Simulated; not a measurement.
# The cost of calculations on CH5B2NO

CH5B2NO has 10 atoms, and is taken here with a charge of −1 and with spin multiplicity 2. A run at the revPBE0-D4/aug-cc-pVTZ level (345 basis functions) finished in 28 s, on 2 threads of an AMD EPYC 9B14. Every run below took under five minutes.

Neighbour distances include: B–O 1.38 Å, C–N 1.25 Å, B–N 1.40 Å, B–B 1.69 Å. Single point, run with an electronic-structure code. Settings: aug-cc-pVTZ (345 functions); unrestricted. revPBE0-D4 took 28 s on 2 threads of an AMD EPYC 9B14. Result: energy −220.80701 hartree.

Another geometry was used too. Neighbour distances include: B–O 1.46 Å, C–N 1.21 Å, B–N 1.45 Å, B–B 1.57 Å. The geometry need not be a minimum. Single point with forces, run with an electronic-structure code. Settings: ANO-RCC-VTZP (220 functions); unrestricted. ωB97 took 4.0 min on 2 threads of an AMD EPYC 9B14. Result: energy −220.88335 hartree.

The revPBE0-D4/aug-cc-pVTZ run was launched with `dft run in.yaml --threads 2 --pin off --events-out ev --progress --plain --max-ram 4352MiB`.

Each time is the wall time of a single run on a host shared with other jobs, which makes it rough. The times of the program are those of a development build of December 2026. Unless noted, its times include a search for a lower state from other starts. The results hold for the settings shown, and need not be converged.
